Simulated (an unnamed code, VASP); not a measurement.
# Timings for Au2TlCl3: PBEsol and r²SCAN

The system is a crystal of composition Au2TlCl3. A relaxation of cell and atoms at the r²SCAN+rVV10 level (6 atoms, 6×6×2 k mesh) took 91 min in VASP, with 1 MPI rank on an AMD EPYC 9R14 (Zen 4).

Starting cell: 6 atoms, space group P3m1, edges of 4.241, 4.241 and 11.111 Å, angles of 90°, 90° and 120°, 28.85 Å³ per atom. Relaxation of cell and atoms, computed with VASP 6.6.1. Settings: plane waves to 550 eV with PAW (Au, Cl, Tl_d); a 6×6×2 k mesh; no spin polarisation. r²SCAN+rVV10 took 91 min with 1 MPI rank on an AMD EPYC 9R14 (Zen 4). Result: relaxed volume 28.61 Å³/atom, no gap.

The time of r²SCAN+rVV10 includes a first relaxation with PBE, which took 18 min.

Starting cell: 12 atoms, space group P1, edges of 8.374, 4.146 and 11.030 Å, angles of 90.1°, 89.8° and 119.8°, 27.68 Å³ per atom. Relaxation of cell and atoms, run with the unnamed code. Settings: plane waves to 420 eV with PAW; a 6×6×2 k mesh; no spin polarisation; PBEsol. Result: relaxed volume 26.10 Å³/atom, gap 0.67 eV.

Each step of the r²SCAN+rVV10 run was launched with `mpirun -np 1 vasp_std > vasp.out`.

Each time is the wall time of a single run on a host shared with other jobs, which makes it rough. The unnamed code was a development build of December 2026. Gaps are read on the k mesh, which can miss the band edges. Results belong to these settings; their convergence is not shown here.
